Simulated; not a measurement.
# What MP2 and CCSD(T) cost for C3H10GaNO

C3H10GaNO has 16 atoms, and is taken here as neutral and with spin multiplicity 1. A run at the CCSD(T)/def2-SVP level (152 basis functions) finished in 1.9 min, on 2 threads of an Intel Xeon at 2.5 GHz (Skylake/Cascade Lake).

Neighbour distances include: Ga–N 2.27 Å, Ga–C 1.97 to 1.99 Å, C–O 1.39 Å, C–N 1.46 Å. Single points, run with an electronic-structure code. Hardware for each run: 2 threads of an Intel Xeon at 2.5 GHz (Skylake/Cascade Lake).
- MP2 (def2-TZVPP, 343 functions; 14 frozen orbitals): 37 s; energy −2173.26111 hartree, correlation energy −1.21740 hartree
- CCSD(T) (def2-SVP, 152 functions; 14 frozen orbitals): 1.9 min; energy −2172.59957 hartree, correlation energy −1.08999 hartree

No ratio is drawn from the two times, since the runs differ in settings.

The CCSD(T)/def2-SVP run was launched with `dft run input.yaml --threads 2 --pin off --max-ram 5220MiB --events-out events.jsonl --progress --plain --runs-dir runs`.

Each time is the wall time of a single run on a shared host, where other jobs can slow it. The program was a development build of December 2026, and later builds may differ in speed. Unless noted, its times include a search for a lower state from other starts. The results hold for the settings shown, and need not be converged.
